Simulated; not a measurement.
# Timings for C4H6FN2O: r²SCAN, CCSD(T) and more

C4H6FN2O (SMILES C[n+]1ncoc1CF) has 14 atoms, and is taken here with a charge of +1 and with spin multiplicity 1. A run at the CCSD(T)/def2-SVP level (142 basis functions) took 34 s, on 4 threads of an Arm Neoverse V1. Every run below took under a minute.

Neighbour distances include: C–F 1.36 Å, C–O 1.32 to 1.36 Å, N–N 1.37 Å, C–N 1.29 to 1.47 Å. Single points, computed with an electronic-structure code. Each run used 4 threads of an Arm Neoverse V1.

| Method | Basis | Energy (hartree) | Correlation energy (hartree) | Wall time | Notes |
| --- | --- | --- | --- | --- | --- |
| MP2 | def2-TZVPP (332 functions) | −439.56578 | −1.50520 | 8.7 s | 8 frozen orbitals |
| CCSD(T) | def2-SVP (142 functions) | −438.84126 | −1.29748 | 34 s | 8 frozen orbitals |

No cost ratio is given, since the runs differ in settings.

Another geometry was used too. Neighbour distances include: C–F 1.35 Å, C–O 1.32 to 1.34 Å, N–N 1.34 Å, C–N 1.28 to 1.43 Å. Single point, computed with an electronic-structure code. Settings: def2-SVP (142 functions); no search from other starts. r²SCAN-D4 took 1.9 s on 4 threads of an Arm Neoverse V1. Result: energy −439.74642 hartree.

The CCSD(T)/def2-SVP run was launched with `dft run input.yaml --threads 4 --pin off --max-ram 7830MiB --events-out events.jsonl --progress --plain --runs-dir runs`.

Times are wall-clock times, each measured once on a shared host, where other jobs can slow it. The program was a development build of December 2026, and later builds may differ in speed. Unless noted, its times include a search for a lower state from other starts. The results hold for the settings shown, and need not be converged.
